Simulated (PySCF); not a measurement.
# Timings for C15H15Ce: M06-L, PBE0 and more

C15H15Ce has 31 atoms, and is taken here as neutral and with spin multiplicity 1. A run at the PBE0 level (318 basis functions) finished in 49 s in PySCF, on 8 threads of an Arm Neoverse V2, building on an earlier run. Every run below took under five minutes.

Neighbour distances: Ce–C 2.85 to 2.88 Å, C–C 1.42 Å, C–H 1.09 Å. Single points with forces, run with PySCF 2.14.0. Settings: Ce lcecp-1-SVP with ECP47, C def2-SVP, H def2-SVP (318 functions); density fitting; one f electron in the core, outside the multiplicity; started from an earlier run. Each one ran with 8 threads of an Arm Neoverse V2.

| Method | Energy (hartree) | HOMO–LUMO gap (eV) | Wall time |
| --- | --- | --- | --- |
| M06-L | −612.46642 | 3.14 | 56 s |
| HF | −608.20451 | 8.80 | 29 s |
| PBE0 | −611.85240 | 4.30 | 49 s |
| TPSSh | −612.61357 | 3.48 | 71 s |

No ratio to M06-L is drawn for PBE0 or TPSSh, because of a start from an earlier run.

The PBE0 run was launched with `OMP_NUM_THREADS=8 python run.py`.

Each time is the wall time of a single run on a host shared with other jobs, which makes it rough. Results belong to these settings; their convergence is not shown here.
